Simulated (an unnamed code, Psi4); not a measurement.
# How long does CCSD take for ZnNH3?

ZnNH3 (SMILES [NH2][ZnH]) has 5 atoms, and is taken here as neutral and with spin multiplicity 3, which need not be its ground state. A run at the CCSD/def2-SVPD level (78 basis functions) needed 1.7 min in Psi4, on 1 thread of an Intel Xeon Platinum 8259CL (Cascade Lake).

Neighbour distances: Zn–N 1.82 Å, Zn–H 1.52 Å, N–H 1.01 Å. Single points, computed with Psi4 1.11. Settings: def2-SVPD (78 functions); unrestricted. Each run used 1 thread of an Intel Xeon Platinum 8259CL (Cascade Lake).

| Method | Energy (hartree) | Correlation energy (hartree) | Dipole (D) | Wall time | Notes |
| --- | --- | --- | --- | --- | --- |
| HF | −1833.54716 | – | 7.18 | 7.2 s | also forces |
| MP2 | −1834.08582 | −0.53867 | – | 6.6 s | 6 frozen orbitals |
| CCSD | −1834.08295 | −0.53579 | – | 1.7 min | 6 frozen orbitals |

On like hardware and at like settings, CCSD took about 16 times as long as MP2. MP2 gives 101 % of the correlation energy of CCSD.

Another geometry was used too. Neighbour distances: Zn–N 1.79 Å, Zn–H 1.52 Å, N–H 1.01 Å. Single point, run with the unnamed code. Settings: def2-TZVPD (115 functions); unrestricted; PBE0. Result: energy −1835.47687 hartree.

The CCSD/def2-SVPD run was launched with `python run_ase.py`.

Each time is the wall time of a single run on a host shared with other jobs, which makes it rough. The results hold for the settings shown, and need not be converged.
